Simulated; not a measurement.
# CH5FTe: results and run times by method

CH5FTe (SMILES CF.[TeH2]) has 8 atoms, and is taken here as neutral and with spin multiplicity 1. A run at the CCSD(T)/def2-TZVPPD level (221 basis functions) finished in 96 s, on 4 threads of an Arm Neoverse V1. Every run below took under five minutes.

Neighbour distances: C–F 1.38 Å, Te–H 1.65 to 1.66 Å, C–H 1.09 Å. No bond of normal length joins CH3F and H2Te, which come within 3.05 Å. Single points, computed with an electronic-structure code. Settings: core potential. Each run used 4 threads of an Arm Neoverse V1.

| Method | Basis | Energy (hartree) | Correlation energy (hartree) | HOMO–LUMO gap (eV) | Wall time | Notes |
| --- | --- | --- | --- | --- | --- | --- |
| PBE-D4 | def2-TZVPPD (221 functions) | −408.85473 | – | – | 1.4 s |  |
| revPBE-D4 | def2-TZVPPD (221 functions) | −409.02793 | – | – | 1.4 s |  |
| B97M-V | def2-TZVPPD (221 functions) | −408.97071 | – | – | 7.0 s |  |
| r²SCAN-D4 | def2-TZVPPD (221 functions) | −409.05132 | – | – | 2.8 s |  |
| HSE06-D4 | def2-TZVPPD (221 functions) | −408.87197 | – | – | 2.0 s |  |
| PBE0-D4 | def2-TZVPPD (221 functions) | −408.88097 | – | 5.93 | 1.9 s |  |
| ωB97M-V | def2-TZVPPD (221 functions) | −408.92609 | – | – | 6.0 s |  |
| B2PLYP | def2-TZVPPD (221 functions) | −408.74650 | – | – | 3.9 s | 6 frozen orbitals |
| MP2 | def2-QZVPPD (385 functions) | −408.37580 | −1.11087 | – | 11 s | 6 frozen orbitals |
| CCSD(T) | def2-TZVPPD (221 functions) | −408.20485 | −0.94762 | – | 96 s | 6 frozen orbitals |

On like hardware and at like settings, ωB97M-V/def2-TZVPPD took about 4.1 times as long as PBE-D4/def2-TZVPPD, B2PLYP/def2-TZVPPD about 2.7 times and CCSD(T)/def2-TZVPPD about 66 times. No ratio to PBE-D4/def2-TZVPPD is drawn for MP2/def2-QZVPPD, since the runs differ in settings.

The CCSD(T)/def2-TZVPPD run was launched with `dft run in.yaml --threads 4 --pin off --events-out ev --progress --plain --max-ram 9574MiB`.

Each time is the wall time of a single run on a host shared with other jobs, which makes it rough. The times of the program are those of a development build of December 2026. Unless noted, its times include a search for a lower state from other starts. The results hold for the settings shown, and need not be converged.
